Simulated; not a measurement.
# Cu3Al2: results and run times by method

Cu3Al2 has 5 atoms, and is taken here with a charge of +1 and with spin multiplicity 5, which need not be its ground state. A run at the HSE06-D4/def2-TZVP level (209 basis functions) needed 16 s, on 4 threads of an Arm Neoverse V1, building on an earlier run.

Neighbour distances: Cu–Cu 2.36 to 2.55 Å, Cu–Al 2.41 to 2.58 Å. Single points, computed with an electronic-structure code. Settings: unrestricted; no search from other starts. Each one ran with 4 threads of an Arm Neoverse V1.

| Method | Basis | Energy (hartree) | Wall time | Notes |
| --- | --- | --- | --- | --- |
| PBE-D4 | def2-TZVP (209 functions) | −5405.24151 | 8.0 s | started from an earlier run |
| r²SCAN-D4 | def2-TZVP (209 functions) | −5406.13070 | 23 s | started from an earlier run |
| HF | STO-3G (72 functions) | −5339.48493 | 12 s |  |
| HSE06-D4 | def2-TZVP (209 functions) | −5405.22485 | 16 s | started from an earlier run |
| LC-ωPBE | def2-TZVP (209 functions) | −5405.35891 | 27 s | started from an earlier run |
| PBE0-D4 | def2-TZVP (209 functions) | −5405.24456 | 16 s | started from an earlier run |

No ratio to PBE-D4/def2-TZVP is drawn for the higher levels, because of a start from an earlier run. ⟨S²⟩ of the unrestricted determinant reaches 9.99, against 6.00 for a pure spin state.

The HSE06-D4/def2-TZVP run was launched with `dft run in.yaml --threads 4 --pin off --events-out ev --progress --plain --max-ram 4787MiB`.

Each time is the wall time of a single run on a shared host, where other jobs can slow it. The program was a development build of December 2026, and later builds may differ in speed. Results belong to these settings; their convergence is not shown here.
